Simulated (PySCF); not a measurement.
# The cost of calculations on GaH5O4

GaH5O4 (SMILES [OH][Ga-]([OH])([OH])[OH2+]) has 10 atoms, and is taken here as neutral and with spin multiplicity 1. A run at the MP2/def2-SVP level (113 basis functions) needed 82 s in PySCF, on 1 thread of an Intel Xeon at 2.5 GHz (Skylake/Cascade Lake). Every run below took under five minutes.

Neighbour distances: Ga–O 1.79 to 2.11 Å, O–H 0.96 to 0.97 Å. Single points, computed with PySCF 2.14.0. Each run used 1 thread of an Intel Xeon at 2.5 GHz (Skylake/Cascade Lake).

| Method | Basis | Energy (hartree) | Correlation energy (hartree) | HOMO–LUMO gap (eV) | Dipole (D) | Wall time | Notes |
| --- | --- | --- | --- | --- | --- | --- | --- |
| PBE | def2-SVP (113 functions) | −2227.76835 | – | 5.30 | 2.13 | 2.3 min | also forces |
| HF | def2-SVP (113 functions) | −2225.23575 | – | 15.82 | 2.18 | 48 s | also forces |
| B3LYP | 6-31G* (105 functions) | −2228.60835 | – | 7.12 | 2.17 | 2.1 min | Cartesian functions; also forces |
| PBE0 | def2-SVP (113 functions) | −2227.81094 | – | 8.05 | 2.16 | 2.9 min | also forces |
| MP2 | def2-SVP (113 functions) | −2226.22209 | −0.98635 | – | – | 82 s | 13 frozen orbitals; also forces |
| CCSD(T) | STO-3G (43 functions) | −2199.43543 | −0.25426 | – | – | 7.2 s | 13 frozen orbitals |

At the same numerical settings on the same kind of machine, MP2/def2-SVP took about 0.60 times as long as PBE/def2-SVP. A ratio under one can come from fewer iterations or a quieter host. No ratio to PBE/def2-SVP is drawn for B3LYP/6-31G*, PBE0/def2-SVP or CCSD(T)/STO-3G, because of different settings or possibly different loads on the hosts. A busy host probably lengthened the runs of PBE0/def2-SVP and CCSD(T)/STO-3G.

The MP2/def2-SVP run was launched with `OMP_NUM_THREADS=1 python run.py`.

Each time is the wall time of a single run on a shared host, where other jobs can slow it. The results hold for the settings shown, and need not be converged.
